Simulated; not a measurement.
# GeSbH2O at 2 levels of theory: results, times and hardware

GeSbH2O has 5 atoms, and is taken here as neutral and with spin multiplicity 2. A run at the r²SCAN-D4/def2-SVP level (82 basis functions) finished in 3.6 s, on 1 thread of an AMD EPYC 9R45 (Zen 5). Every run below took under ten seconds.

Neighbour distances: Ge–O 1.73 Å, Ge–H 1.73 Å, O–H 0.96 Å. No bond of normal length joins GeH2O and Sb, which come within 2.69 Å. Single points, run with an electronic-structure code. Settings: unrestricted. Each run used 1 thread of an AMD EPYC 9R45 (Zen 5).

| Method | Basis | Energy (hartree) | Wall time | Notes |
| --- | --- | --- | --- | --- |
| r²SCAN-D4 | def2-SVP (82 functions) | −2393.33622 | 3.6 s | no search from other starts; core potential |
| HF | STO-3G (52 functions) | −8377.99589 | 6.0 s |  |

No cost ratio is given, since the runs differ in settings. ⟨S²⟩ of the unrestricted determinant reaches 1.72, against 0.75 for a pure spin state.

The r²SCAN-D4/def2-SVP run was launched with `dft run input.yaml --threads 1 --pin off --max-ram 2610MiB --events-out events.jsonl --progress --plain --runs-dir runs`.

Times are wall-clock times, each measured once on a host shared with other jobs, which makes it rough. The program was a development build of December 2026, and later builds may differ in speed. Unless noted, its times include a search for a lower state from other starts. Results belong to these settings; their convergence is not shown here.
